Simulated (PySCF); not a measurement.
# How long does PBE0 take for C4H11NO2Si?

C4H11NO2Si (SMILES CN=CCO[SiH2]OC) has 19 atoms, and is taken here as neutral and with spin multiplicity 1. A TDDFT calculation at the PBE0/def2-SVPD level (258 basis functions) needed 41 s in PySCF, on 1 thread of an AMD EPYC 7B13 (Zen 3).

Neighbour distances include: Si–O 1.61 Å, C–O 1.39 Å, C–N 1.25 to 1.43 Å, C–C 1.50 Å. TDDFT calculations with polarisability, computed with PySCF 2.14.0 (with in-house routines). Settings: density fitting. Each run used 1 thread of an AMD EPYC 7B13 (Zen 3).
- KT2 (def2-SVP, 171 functions; 3 singlets and 2 triplets; continuum solvent, chloroform): 18 s; lowest singlet excitation 5.00 eV, HOMO–LUMO gap 4.75 eV
- PBE0 (def2-SVPD, 258 functions; 6 singlets and 2 triplets): 41 s; lowest singlet excitation 5.06 eV, HOMO–LUMO gap 7.00 eV

No ratio is drawn from the two times, since the runs differ in settings.

Times are wall-clock times, each measured once on a host shared with other jobs, which makes it rough. Results belong to these settings; their convergence is not shown here.
